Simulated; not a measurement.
# What PBE and r²SCAN cost for Ba2SrS3

The system is a crystal of composition Ba2SrS3. A run at the r²SCAN level (6 atoms, 8×8×8 k mesh) took 26 s, on 2 threads of an Arm Neoverse V1. Every run below took under a minute.

Cell: 6 atoms, space group I4/mmm, edges of 9.959 Å, angles of 154.1°, 154.1° and 37°, 31.40 Å³ per atom. Single points with forces, stress and bands on a path, run with an electronic-structure code. Settings: an 8×8×8 k mesh; no spin polarisation. Hardware for each run: 2 threads of an Arm Neoverse V1.
- PBE (plane waves to 420 eV with PAW): 14 s; gap 2.28 eV, pressure 0.1 GPa, largest force 0.019 eV/Å
- r²SCAN (plane waves to 500 eV with PAW): 26 s; gap 2.64 eV, pressure 0.0 GPa, largest force 0.002 eV/Å

No cost ratio is given, since the runs differ in settings.

The r²SCAN run was launched with `dft run input.yaml --threads 2 --pin off --max-ram 3686MiB --backend cpu --events-out ev --progress --plain --runs-dir out`.

Each time is the wall time of a single run on a shared host, where other jobs can slow it. The times of the program are those of a development build of December 2026. Gaps are read on the k mesh, which can miss the band edges. Results belong to these settings; their convergence is not shown here.
